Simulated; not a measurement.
# What PBE and r²SCAN cost for NiInO3

The system is a crystal of composition NiInO3. A run at the r²SCAN level (5 atoms, 10×10×10 k mesh) took 16 s, on 1 thread of an AMD EPYC 7R43 (Zen 3). Every run below took under a minute.

Cell: 5 atoms, space group Pm-3m, edges of 3.746 Å, angles of 90°, 10.51 Å³ per atom. Single points with forces and stress, run with an electronic-structure code. Settings: a 10×10×10 k mesh; no spin polarisation. Each one ran with 1 thread of an AMD EPYC 7R43 (Zen 3).

| Method | Basis | Gap (eV) | Pressure (GPa) | Wall time | Notes |
| --- | --- | --- | --- | --- | --- |
| PBE+U | PAW, 420 eV | none | −0.1 | 12 s | U = 4 eV on Ni |
| r²SCAN | PAW, 500 eV | none | −8.3 | 16 s |  |

No ratio is drawn from the two times, since the runs differ in settings.

The r²SCAN run was launched with `dft run input.yaml --threads 1 --pin off --max-ram 2560MiB --backend cpu --events-out ev --progress --plain --runs-dir out`.

Each time is the wall time of a single run on a host shared with other jobs, which makes it rough. The times of the program are those of a development build of December 2026. The results hold for the settings shown, and need not be converged.
